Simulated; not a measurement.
# Timings for Al31GeP32: PBEsol and HSE06

The system is a supercell of composition Al31GeP32. A run at the HSE06 level (64 atoms, 1×1×1 shifted k mesh) took 20 s, on one NVIDIA GB200 GPU and 8 threads of an Arm Neoverse V2. Every run below took under a minute.

Cell: 64 atoms, edges of 10.940 Å, angles of 90°, 20.46 Å³ per atom. Single point with forces, populations and analysis of states, computed with an electronic-structure code. Settings: plane waves to 420 eV with PAW; a 1×1×1 shifted k mesh; spin-polarised; symmetry off. HSE06 took 20 s on one NVIDIA GB200 GPU and 8 threads of an Arm Neoverse V2. Result: largest force 0.092 eV/Å.

At one k point in this cell, the results of HSE06 may be off.

Starting cell: 64 atoms, edges of 10.940 Å, angles of 90°, 20.46 Å³ per atom. Its atoms' positions may differ from those above. Relaxation of the atoms, run with an electronic-structure code. Further output: populations. Settings: plane waves to 420 eV with PAW; a 1×1×1 shifted k mesh; spin-polarised; symmetry off. PBEsol took 4.1 s on one NVIDIA GB200 GPU and 8 threads of an Arm Neoverse V2. Result: gap 0.14 eV, net moment 1.00 μB.

The HSE06 run was launched with `dft run in.yaml --threads 8 --pin off --max-ram 118750MiB --runs-dir r --events-out ev --progress --plain --backend cuda --devices 0, --max-vram 170GiB`.

Each time is the wall time of a single run on a shared host, where other jobs can slow it. Other jobs may have used the GPU too. The program was a development build of December 2026, and later builds may differ in speed. With spin, its times can include a search for a lower state. Gaps lie between the cell's highest filled and lowest empty level on the k mesh. The results hold for the settings shown, and need not be converged.
